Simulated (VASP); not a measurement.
# How long does r²SCAN take for W?

The system is a crystal of composition W. A relaxation of cell and atoms at the r²SCAN level (1 atom, 9×9×6 k mesh) needed 60 s in VASP, with 1 MPI rank on an Intel Xeon.

Starting cell: 1 atom, space group P6/mmm, edges of 2.715, 2.715 and 2.537 Å, angles of 90°, 90° and 120°, 16.19 Å³ per atom. Relaxations of cell and atoms, computed with VASP 6.6.1. Settings: plane waves to 600 eV with PAW (W_sv); a 9×9×6 k mesh; no spin polarisation.
- PBEsol: 24 s with 1 MPI rank on an Intel Xeon Platinum 8375C (Ice Lake); relaxed volume 16.93 Å³/atom, no gap
- r²SCAN: 60 s with 1 MPI rank on an Intel Xeon; relaxed volume 17.18 Å³/atom, no gap

No cost ratio is given, since the runs differ in hardware and settings. The cell relaxes to 17.18 Å³ per atom with r²SCAN, against 16.93 with PBEsol. The time of r²SCAN includes a first step with PBE, which took 3.7 s.

Each step of the r²SCAN run was launched with `mpirun -np 1 vasp_std > vasp.out`.

Times are wall-clock times, each measured once on a shared host, where other jobs can slow it. The results hold for the settings shown, and need not be converged.
